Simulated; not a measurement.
# How long does CCSD(T) take for PS2?

PS2 has 3 atoms, and is taken here with a charge of −1 and with spin multiplicity 1. A run at the CCSD(T)/def2-TZVPD level (135 basis functions) took 4.4 s, on 2 threads of an Arm Neoverse V1, building on an earlier run. Every run below took under ten seconds.

Neighbour distances: P–S 1.94 Å. Single points, computed with an electronic-structure code. Settings: def2-TZVPD (135 functions). Each run used 2 threads of an Arm Neoverse V1.

| Method | Energy (hartree) | Correlation energy (hartree) | HOMO–LUMO gap (eV) | Wall time | Notes |
| --- | --- | --- | --- | --- | --- |
| PBE-D4 | −1137.39390 | – | 1.53 | 1.6 s | no search from other starts; started from an earlier run |
| r²SCAN-D4 | −1137.80090 | – | 1.71 | 3.5 s | no search from other starts; started from an earlier run |
| PBE0-D4 | −1137.47494 | – | 3.25 | 2.0 s |  |
| CCSD(T) | −1136.46379 | −0.55434 | – | 4.4 s | 15 frozen orbitals; no search from other starts; started from an earlier run |

No ratio to PBE-D4 is drawn for r²SCAN-D4, PBE0-D4 or CCSD(T), because of different settings or a start from an earlier run. The highest filled level lies above zero in at least one run, where the extra charge is then held only by the finite basis.

The CCSD(T) run was launched with `dft run in.yaml --threads 2 --pin off --events-out ev --progress --plain --max-ram 4352MiB`.

Each time is the wall time of a single run on a host shared with other jobs, which makes it rough. The times of the program are those of a development build of December 2026. Unless noted, its times include a search for a lower state from other starts. The results hold for the settings shown, and need not be converged.
